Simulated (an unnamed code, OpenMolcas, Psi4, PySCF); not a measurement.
Timings for TlF: PBE, CCSD(T) and more

TlF (SMILES [F][Tl]) has 2 atoms, and is taken here as neutral and with spin multiplicity 3, which need not be its ground state. A run at the CCSD(T)/def2-TZVPPD level (96 basis functions) finished in 18 s in the unnamed code, on 1 thread of an AMD EPYC 9R45 (Zen 5).

Neighbour distances: Tl–F 2.08 Å. Single points, run with the unnamed code. Settings: def2-TZVPPD (96 functions); unrestricted; core potential. Each one ran with 1 thread of an AMD EPYC 9R45 (Zen 5).

Method    Energy (hartree)  Correlation energy (hartree)  Wall time  Notes
PBE       −272.23883        –                             7.2 s
revPBE    −272.35001        –                             8.7 s
r²SCAN    −272.33586        –                             20 s
HF        −270.90537        –                             2.6 s
B3LYP     −272.35785        –                             4.8 s
PBE0      −272.19682        –                             4.5 s
ωB97M-V   −272.18805        –                             20 s
PBE-QIDH  −271.95286        –                             4.5 s      5 frozen orbitals
MP2       −271.48632        −0.58095                      5.1 s      5 frozen orbitals
RPA@PBE   −271.68580        −0.81885                      12 s       5 frozen orbitals
CCSD(T)   −271.48523        −0.57986                      18 s       5 frozen orbitals

No ratio to PBE is drawn for the higher levels, because of different settings or searches for a lower state. MP2 gives 100 % of the correlation energy of CCSD(T).

The geometry is the same as above. Single points, computed with Psi4 1.11. Settings: def2-TZVPPD (96 functions); unrestricted; core potential.

Method  Energy (hartree)  Correlation energy (hartree)  Dipole (D)  Hardware                                             Notes
PBE     −272.23883        –                             2.00        1 thread, Intel Xeon Platinum 8375C (Ice Lake)
r²SCAN  −272.33620        –                             2.12        1 thread, Intel Xeon Platinum 8375C (Ice Lake)       also forces
HF      −270.90537        –                             2.60        1 thread, Intel Xeon Platinum 8259CL (Cascade Lake)  also forces
PBE0    −272.19682        –                             2.18        1 thread, Intel Xeon Platinum 8375C (Ice Lake)       also forces
B2PLYP  −272.01294        –                             –           1 thread, Intel Xeon Platinum 8259CL (Cascade Lake)  5 frozen orbitals; density fitting for correlation
MP2     −271.48632        −0.58095                      –           1 thread, Intel Xeon Platinum 8259CL (Cascade Lake)  5 frozen orbitals
MP3     −271.45814        −0.55276                      –           1 thread, Intel Xeon Platinum 8375C (Ice Lake)       5 frozen orbitals
CCSD    −271.46986        −0.56449                      –           1 thread, Intel Xeon Platinum 8259CL (Cascade Lake)  5 frozen orbitals

No ratio to PBE is drawn for the higher levels, since the runs differ in hardware or settings. MP2 gives 103 % of the correlation energy of CCSD.

The geometry is the same as above. Single points, run with PySCF 2.14.0. Settings: def2-TZVPPD (96 functions); unrestricted; core potential. Hardware for each run: 1 thread of an Arm Neoverse V1.

Method   Energy (hartree)  Correlation energy (hartree)  Dipole (D)  Notes
PBE      −272.23883        –                             2.00
r²SCAN   −272.33587        –                             2.12
PBE0     −272.19682        –                             2.18
B2PLYP   −272.01293        –                             –           5 frozen orbitals
CCSD(T)  −271.48523        −0.57986                      –           5 frozen orbitals

The geometry is the same as above. Single points, run with OpenMolcas 26.06. Settings: def2-TZVPPD (96 functions); unrestricted; core potential. Hardware for each run: 1 thread of an Arm Neoverse V1.

Method  Energy (hartree)  Dipole (D)
PBE     −272.23883        2.00
r²SCAN  −272.33589        2.12
HF      −270.90537        2.60
B3LYP   −272.35785        2.11

The CCSD(T) (unnamed code) run was launched with:
    dft run job.yaml --threads 1 --pin off --max-ram 3480MiB --events-out events.jsonl --progress --plain --runs-dir runs

Times are wall-clock times, each measured once on a shared host, where other jobs can slow it. The unnamed code was a development build of December 2026, and later builds may differ in speed. Unless noted, its times include a search for a lower state from other starts. The results hold for the settings shown, and need not be converged.
